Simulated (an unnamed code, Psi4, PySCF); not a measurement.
C4H2N: results and run times by method

C4H2N (SMILES [CH2]C#CC#N) has 7 atoms, and is taken here as neutral and with spin multiplicity 2. A run at the CCSD(T)/def2-QZVPP level (345 basis functions) needed 20 s in the unnamed code, on one NVIDIA H100 GPU and 2 threads of an AMD EPYC 7R13 (Zen 3).

Neighbour distances: C–N 1.16 Å, C–C 1.23 to 1.35 Å, C–H 1.08 Å. Single points, run with the unnamed code. Settings: unrestricted.

Method        Basis                       Energy (hartree)  Correlation energy (hartree)  Dipole (D)  Wall time  Hardware                                            Notes
LDA           def2-TZVPP (183 functions)  −206.46711        –                             –           1.5 s      4 threads, Arm Neoverse V1
BLYP-D4       def2-TZVPP (183 functions)  −208.29139        –                             –           1.8 s      4 threads, Arm Neoverse V1
B97M-V        def2-TZVPP (183 functions)  −208.33321        –                             –           7.5 s      4 threads, Arm Neoverse V1
r²SCAN-D4     def2-TZVPP (183 functions)  −208.21543        –                             4.66        4.5 s      4 threads, Arm Neoverse V1                          also forces
HF            def2-TZVP (167 functions)   −207.06778        –                             4.49        7.8 s      1 thread, Arm Neoverse V2                           also forces
CAM-B3LYP-D4  def2-TZVPP (183 functions)  −208.22174        –                             –           2.8 s      4 threads, Arm Neoverse V1
HSE06-D4      def2-TZVPP (183 functions)  −208.06836        –                             –           2.8 s      4 threads, Arm Neoverse V1
PBE0-D4       def2-TZVPP (183 functions)  −208.07942        –                             –           2.9 s      4 threads, Arm Neoverse V1
B2PLYP        def2-TZVPP (183 functions)  −208.15864        –                             –           4.0 s      4 threads, Arm Neoverse V1                          5 frozen orbitals
MP2           def2-QZVPP (345 functions)  −207.83432        −0.75788                      –           21 s       4 threads, Arm Neoverse V1                          5 frozen orbitals
RPA@PBE       def2-TZVPP (183 functions)  −208.21435        −1.21382                      –           3.3 s      4 threads, Arm Neoverse V1                          5 frozen orbitals
CCSD          def2-TZVPP (183 functions)  −207.83413        −0.76567                      –           69 s       4 threads, Arm Neoverse V1                          5 frozen orbitals
CCSD(T)       def2-TZVPP (183 functions)  −207.87673        −0.80827                      –           2.1 min    4 threads, Arm Neoverse V1                          5 frozen orbitals
CCSD(T)       def2-QZVPP (345 functions)  −207.92942        −0.85298                      –           20 s       1 × NVIDIA H100 + 2 threads, AMD EPYC 7R13 (Zen 3)  5 frozen orbitals
CCSDT         6-31G (49 functions)        −207.37967        −0.46443                      –           2.8 min    4 threads, Arm Neoverse V1                          5 frozen orbitals; no search from other starts

No ratio to LDA/def2-TZVPP is drawn for the higher levels, because of different hardware or settings or searches for a lower state. ⟨S²⟩ of the unrestricted determinant reaches 1.49, against 0.75 for a pure spin state. MP2/def2-QZVPP gives 89 % of the correlation energy of CCSD(T)/def2-QZVPP. The T1 diagnostic reaches 0.061, so coupled cluster is less dependable here than usual.

The geometry is the same as above. Single points, computed with Psi4 1.11. Settings: cc-pVDZ (80 functions); unrestricted.

Method  Energy (hartree)  Correlation energy (hartree)  Dipole (D)  Hardware                                               Notes
PBE     −208.00899        –                             4.13        1 thread, Intel Xeon Platinum 8259CL (Cascade Lake)    also forces
r²SCAN  −208.14936        –                             4.41        1 thread, Intel Xeon Platinum 8259CL (Cascade Lake)
HF      −207.00838        –                             4.30        1 thread, AMD EPYC 7R43 (Zen 3)                        also forces
HSE06   −208.03314        –                             4.33        1 thread, Intel Xeon Platinum 8488C (Sapphire Rapids)
B2PLYP  −208.05126        –                             –           1 thread, Intel Xeon Platinum 8488C (Sapphire Rapids)  5 frozen orbitals; density fitting for correlation
MP2     −207.58478        −0.57640                      –           1 thread, AMD EPYC 7R43 (Zen 3)                        5 frozen orbitals
MP3     −207.61417        −0.60579                      –           1 thread, Intel Xeon Platinum 8488C (Sapphire Rapids)  5 frozen orbitals
CCSD    −207.65001        −0.64163                      –           1 thread, AMD EPYC 7R43 (Zen 3)                        5 frozen orbitals

⟨S²⟩ of the unrestricted determinant reaches 1.38, against 0.75 for a pure spin state. MP2 gives 90 % of the correlation energy of CCSD. The T1 diagnostic reaches 0.075, so coupled cluster is less dependable here than usual.

Neighbour distances at the start: C–N 1.19 Å, C–C 1.26 to 1.36 Å, C–H 1.10 Å. Geometry optimisations, run with the unnamed code. Settings: unrestricted.

Method     Basis                       Energy (hartree)  Dipole (D)  Wall time  Hardware                                                 Notes
PBE-D4     def2-SVP (80 functions)     −207.85036        4.29        5.3 s      2 threads, Intel Xeon Platinum 8488C (Sapphire Rapids)
r²SCAN-D4  def2-TZVPP (183 functions)  −208.21560        4.68        15 s       4 threads, Intel Xeon Platinum 8488C (Sapphire Rapids)
B3LYP-D4   def2-TZVPP (183 functions)  −208.34528        4.58        11 s       4 threads, Intel Xeon Platinum 8488C (Sapphire Rapids)
B2PLYP     def2-TZVPP (183 functions)  −208.15887        –           3.3 min    4 threads, Intel Xeon at 2.5 GHz (Skylake/Cascade Lake)  5 frozen orbitals

No ratio to PBE-D4/def2-SVP is drawn for r²SCAN-D4/def2-TZVPP, B3LYP-D4/def2-TZVPP or B2PLYP/def2-TZVPP, since the runs differ in hardware and settings.

Another geometry was used too. Neighbour distances: C–N 1.16 Å, C–C 1.24 to 1.34 Å, C–H 1.08 Å. Single points, computed with PySCF 2.14.0. Settings: cc-pVDZ (80 functions); unrestricted. Hardware for each run: 1 thread of an Intel Xeon 6975P-C (Granite Rapids).

Method   Energy (hartree)  Correlation energy (hartree)  Dipole (D)  Notes
PBE      −208.00698        –                             4.12
r²SCAN   −208.14761        –                             4.39
B3LYP    −208.26495        –                             4.22
B2PLYP   −208.04881        –                             –           5 frozen orbitals
CCSD(T)  −207.67620        −0.66944                      –           5 frozen orbitals

⟨S²⟩ of the unrestricted determinant reaches 1.39, against 0.75 for a pure spin state. The T1 diagnostic reaches 0.053, so coupled cluster is less dependable here than usual.

The CCSD(T)/def2-QZVPP run was launched with:
    dft run in.yaml --threads 2 --pin off --events-out ev --progress --plain --max-ram 22528MiB --backend cuda --devices 0, --max-vram 18GiB

Times are wall-clock times, each measured once on a shared host, where other jobs can slow it. Other jobs may have used the GPU too. The times of the unnamed code are those of a development build of December 2026. Unless noted, its times include a search for a lower state from other starts. Results belong to these settings; their convergence is not shown here.
